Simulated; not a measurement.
# The cost of calculations on C2H4AlN

C2H4AlN has 8 atoms, and is taken here as neutral and with spin multiplicity 1. A run at the CCSD(T)/def2-TZVPP level (191 basis functions) finished in 40 s, on 2 threads of an Arm Neoverse V2.

Neighbour distances include: Al–N 2.22 Å, C–N 1.23 Å, C–C 1.30 Å, Al–H 1.66 Å. Single points, computed with an electronic-structure code. Settings: def2-TZVPP (191 functions). Hardware for each run: 2 threads of an Arm Neoverse V2.
- PBE-D4: 2.2 s; energy −375.46430 hartree
- r²SCAN-D4: 3.9 s; energy −375.65260 hartree
- B3LYP-D4: 2.0 s; energy −375.80191 hartree
- PBE0-D4: 2.2 s; energy −375.48807 hartree, HOMO–LUMO gap 3.15 eV
- ωB97M-V: 8.0 s; energy −375.68906 hartree
- CCSD(T) (8 frozen orbitals): 40 s; energy −375.04136 hartree, correlation energy −0.64618 hartree

With matching settings and hardware, r²SCAN-D4 took about 1.8 times as long as PBE-D4, ωB97M-V about 3.6 times and CCSD(T) about 18 times.

The CCSD(T) run was launched with `dft run in.yaml --threads 2 --pin off --events-out ev --progress --plain --max-ram 4352MiB`.

Each time is the wall time of a single run on a shared host, where other jobs can slow it. The program was a development build of December 2026, and later builds may differ in speed. Unless noted, its times include a search for a lower state from other starts. Results belong to these settings; their convergence is not shown here.
